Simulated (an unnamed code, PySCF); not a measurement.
# C4H2F2O2 at 3 levels of theory: results, times and hardware

C4H2F2O2 (SMILES FC1=COC=C(F)O1) has 10 atoms, and is taken here as neutral and with spin multiplicity 1.

Neighbour distances: C–F 1.33 Å, C–O 1.38 Å, C–C 1.32 Å, C–H 1.07 Å. NMR calculations, computed with PySCF 2.14.0 (with in-house routines). Settings: density fitting. Each run used 1 thread of an Arm Neoverse V2.

| Method | Basis | Mean C shielding (ppm) | Mean H shielding (ppm) | HOMO–LUMO gap (eV) | Wall time |
| --- | --- | --- | --- | --- | --- |
| PW91 | Sadlej pVTZ (210 functions) | 52.3 | 26.24 | 3.43 | 42 s |
| PBE0 | STO-3G (42 functions) | 125.2 | 28.38 | 5.40 | 2.0 s |

No cost ratio is given, since the runs differ in settings.

Neighbour distances: C–F 1.33 Å, C–O 1.38 Å, C–C 1.32 Å, C–H 1.07 Å. Single point, run with the unnamed code. Settings: def2-SVP (122 functions); no search from other starts. r²SCAN-D4 result: energy −503.04319 hartree.

The r²SCAN-D4/def2-SVP run was launched with `dft run input.yaml --threads 2 --pin off --max-ram 4350MiB --events-out events.jsonl --progress --plain --runs-dir runs`.

Times are wall-clock times, each measured once on a host shared with other jobs, which makes it rough. The unnamed code was a development build of December 2026. The results hold for the settings shown, and need not be converged.
